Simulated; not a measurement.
# AlB2H2F: results and run times by method

AlB2H2F (SMILES F[B]1[BH][AlH]1) has 6 atoms, and is taken here as neutral and with spin multiplicity 1. A run at the CCSD(T)/def2-TZVPP level (163 basis functions) finished in 19 s, on 2 threads of an Arm Neoverse V1.

Neighbour distances include: Al–B 1.95 to 2.56 Å, B–F 1.29 Å, B–B 1.51 Å, Al–H 1.59 Å. Single points, computed with an electronic-structure code. Settings: def2-TZVPP (163 functions). Each one ran with 2 threads of an Arm Neoverse V1.
- PBE-D4: 1.5 s; energy −392.88854 hartree
- r²SCAN-D4: 3.3 s; energy −393.09406 hartree
- B3LYP-D4: 2.1 s; energy −393.23435 hartree
- PBE0-D4: 1.9 s; energy −392.91526 hartree, HOMO–LUMO gap 3.26 eV
- ωB97M-V: 7.0 s; energy −393.12701 hartree
- CCSD(T) (8 frozen orbitals): 19 s; energy −392.46436 hartree, correlation energy −0.56913 hartree

On like hardware and at like settings, r²SCAN-D4 took about 2.3 times as long as PBE-D4, ωB97M-V about 4.8 times and CCSD(T) about 13 times.

The CCSD(T) run was launched with `dft run in.yaml --threads 2 --pin off --events-out ev --progress --plain --max-ram 4352MiB`.

Times are wall-clock times, each measured once on a host shared with other jobs, which makes it rough. The program was a development build of December 2026, and later builds may differ in speed. Unless noted, its times include a search for a lower state from other starts. The results hold for the settings shown, and need not be converged.
